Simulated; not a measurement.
# Timings for Ti23SiO48: PBE, HSE06 and more

The system is a supercell of composition Ti23SiO48. A run at the HSE06 level (72 atoms, 1×1×1 shifted k mesh) finished in 6.5 min, on 7 threads of an Arm Neoverse V2. Every run below took under ten minutes.

Cell: 72 atoms, edges of 9.183, 9.183 and 8.817 Å, angles of 90°, 10.33 Å³ per atom. Single points with forces, populations and analysis of states, run with an electronic-structure code. Settings: no spin polarisation.
- PBE (plane waves to 420 eV with PAW; 1×1×1 shifted mesh; symmetry off): 2.7 s on one NVIDIA H100 GPU and 4 threads of an AMD EPYC 7R13 (Zen 3); gap 2.21 eV, largest force 0.128 eV/Å
- r²SCAN (plane waves to 500 eV with PAW; 1×1×1 shifted mesh; symmetry off): 4.9 s on one NVIDIA H100 GPU and 4 threads of an AMD EPYC 7R13 (Zen 3); gap 2.56 eV, largest force 0.142 eV/Å
- HSE06 (plane waves to 420 eV with PAW; 1×1×1 shifted mesh; symmetry off): 6.5 min on 7 threads of an Arm Neoverse V2; gap 3.74 eV, largest force 0.247 eV/Å
- HSE06 (plane waves to 420 eV with PAW; 1×1×1 mesh): 22 s on one NVIDIA H100 GPU and 4 threads of an AMD EPYC 7R13 (Zen 3); gap 3.38 eV, largest force 0.290 eV/Å

No ratio to PBE is drawn for r²SCAN, HSE06 (CPU) or HSE06 (GPU), since the runs differ in hardware or settings. The gap is 1.53 eV wider with HSE06 (CPU) than with PBE.

The HSE06 (GPU) run was launched with `dft run in.yaml --threads 4 --pin off --max-ram 42750MiB --runs-dir r --events-out ev --progress --plain --backend cuda --devices 0, --max-vram 37GiB`.

Each time is the wall time of a single run on a host shared with other jobs, which makes it rough. Other jobs may have used the GPU too. The program was a development build of December 2026, and later builds may differ in speed. Gaps lie between the cell's highest filled and lowest empty level on the k mesh. The 1×1×1 mesh is coarse, and a denser one would cost more. The results hold for the settings shown, and need not be converged.
